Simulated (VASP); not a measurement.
# TbS: results and run times by method

The system is a crystal of composition TbS. A run at the r²SCAN+U level (2 atoms, 6×6×6 k mesh) finished in 6.6 min in VASP, with 1 MPI rank on an AMD EPYC (Zen 5).

Cell: 2 atoms, space group Pm-3m, edges of 3.446 Å, angles of 90°, 20.46 Å³ per atom. Single point, run with VASP 6.6.1. Settings: plane waves to 600 eV with PAW (S, Tb); a 10×10×10 k mesh; no spin polarisation. PBE took 7.0 min with 1 MPI rank on an Intel Xeon. Result: no gap, pressure −1.1 GPa.

Another cell: 2 atoms, space group Pm-3m, edges of 3.323 Å, angles of 90°, 18.35 Å³ per atom. Single point with populations, computed with VASP 6.6.1. Settings: plane waves to 800 eV with PAW (S, Tb); a 6×6×6 k mesh; spin-polarised. r²SCAN+U (U = 1 eV on Tb) took 6.6 min with 1 MPI rank on an AMD EPYC (Zen 5). Result: no gap, pressure 8.2 GPa, net moment 6.59 μB.

The time of r²SCAN+U includes a first step with PBE, which took 2.5 min.

Each step of the r²SCAN+U run was launched with `mpirun -np 1 vasp_std > vasp.out`.

Each time is the wall time of a single run on a shared host, where other jobs can slow it. Some runs may not have reached the lowest state. Results belong to these settings; their convergence is not shown here.
